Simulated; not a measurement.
# How long does PBE0 take for C2H8Zn?

C2H8Zn has 11 atoms, and is taken here as neutral and with spin multiplicity 1. A geometry optimisation at the PBE0-D4/def2-SVP level (99 basis functions) took 90 s, on 2 threads of an Arm Neoverse N1. Every run below took under five minutes.

Neighbour distances at the start: Zn–C 1.94 to 1.97 Å, C–H 1.09 Å, H–H 0.71 Å. No bond of normal length joins C2H6Zn and H2, which come within 2.23 Å. Geometry optimisation, computed with an electronic-structure code. Settings: def2-mTZVP (95 functions). CAM-B3LYP-D4 took 16 s on 4 threads of an Arm Neoverse V1. Result: energy −1860.45986 hartree, dipole 0.02 D.

Neighbour distances at the start: Zn–C 1.95 to 1.97 Å, C–H 1.10 Å, H–H 0.72 Å. No bond of normal length joins C2H6Zn and H2, which come within 2.23 Å. Geometry optimisation, run with an electronic-structure code. Settings: def2-SVP (99 functions). PBE0-D4 took 90 s on 2 threads of an Arm Neoverse N1. Result: energy −1859.71212 hartree, dipole 0.15 D.

The PBE0-D4/def2-SVP run was launched with `dft run input.yaml --threads 2 --pin off --max-ram 3072MiB --backend cpu --events-out ev --progress --plain --runs-dir out`.

Times are wall-clock times, each measured once on a host shared with other jobs, which makes it rough. The program was a development build of December 2026, and later builds may differ in speed. Unless noted, its times include a search for a lower state from other starts. The results hold for the settings shown, and need not be converged.
